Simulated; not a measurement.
C2H6BClSe: results and run times by method

C2H6BClSe has 11 atoms, and is taken here as neutral and with spin multiplicity 1. A run at the CCSD(T)/def2-TZVPP level (267 basis functions) finished in 5.8 min, on 4 threads of an Arm Neoverse V1. Every run below took under ten minutes.

Neighbour distances include: C–Se 2.00 Å, B–Se 2.28 Å, C–Cl 1.80 Å, B–C 1.55 to 1.58 Å. Single points, run with an electronic-structure code. Hardware for each run: 4 threads of an Arm Neoverse V1.

Method      Basis                       Energy (hartree)  Correlation energy (hartree)  HOMO–LUMO gap (eV)  Dipole (D)  Wall time  Notes
LDA         def2-TZVPP (267 functions)  −2960.52806       –                             4.76                –           1.8 s
revPBE-D4   def2-TZVPP (267 functions)  −2966.19288       –                             4.86                –           3.2 s
B97M-V      def2-TZVPP (267 functions)  −2965.93276       –                             5.45                –           15 s
r²SCAN-D4   def2-TZVPP (267 functions)  −2966.37067       –                             5.38                3.14        7.5 s      also forces
HSE06-D4    def2-TZVPP (267 functions)  −2965.90462       –                             6.18                –           5.5 s
PBE0-D4     def2-TZVPP (267 functions)  −2965.91667       –                             6.95                –           4.8 s
r²SCAN0-D4  def2-TZVPP (267 functions)  −2966.35313       –                             7.29                –           8.0 s
PBE-QIDH    def2-TZVPP (267 functions)  −2965.49335       –                             –                   –           9.0 s      17 frozen orbitals
MP2         def2-QZVPP (510 functions)  −2964.63539       −1.27270                      –                   –           43 s       17 frozen orbitals
RPA@PBE     def2-TZVPP (267 functions)  −2964.74655       −1.50909                      –                   –           7.5 s      17 frozen orbitals
CCSD(T)     def2-TZVPP (267 functions)  −2964.31055       −1.01266                      –                   –           5.8 min    17 frozen orbitals

On like hardware and at like settings, PBE-QIDH/def2-TZVPP took about 5.0 times as long as LDA/def2-TZVPP, RPA@PBE/def2-TZVPP about 4.2 times and CCSD(T)/def2-TZVPP about 190 times. No ratio to LDA/def2-TZVPP is drawn for r²SCAN-D4/def2-TZVPP or MP2/def2-QZVPP, since the runs differ in settings.

The CCSD(T)/def2-TZVPP run was launched with:
    dft run in.yaml --threads 4 --pin off --events-out ev --progress --plain --max-ram 10444MiB

Each time is the wall time of a single run on a host shared with other jobs, which makes it rough. The program was a development build of December 2026, and later builds may differ in speed. Unless noted, its times include a search for a lower state from other starts. Results belong to these settings; their convergence is not shown here.
